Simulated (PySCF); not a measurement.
# What B3LYP and PBE0 cost for C3H12OP2Si

C3H12OP2Si (SMILES CC(C)O[SiH](P)P) has 19 atoms, and is taken here as neutral and with spin multiplicity 1. An NMR calculation at the PBE0/pcSseg-1 level (200 basis functions) took 33 s in PySCF, on 1 thread of an Arm Neoverse V1. Every run below took under a minute.

Neighbour distances include: Si–P 2.25 to 2.26 Å, Si–O 1.62 Å, C–O 1.42 Å, C–C 1.52 Å. NMR calculations, run with PySCF 2.14.0 (with in-house routines). Settings: density fitting.

| Method | Basis | Mean C shielding (ppm) | Mean H shielding (ppm) | HOMO–LUMO gap (eV) | Wall time | Hardware | Notes |
| --- | --- | --- | --- | --- | --- | --- | --- |
| B3LYP | 6-31G* (134 functions) | 152.4 | 30.59 | 6.96 | 22 s | 1 thread, Arm Neoverse V2 | also field gradients |
| PBE0 | pcSseg-1 (200 functions) | 145.1 | 29.84 | 7.34 | 33 s | 1 thread, Arm Neoverse V1 |  |

No cost ratio is given, since the runs differ in hardware and settings.

Times are wall-clock times, each measured once on a shared host, where other jobs can slow it. The results hold for the settings shown, and need not be converged.
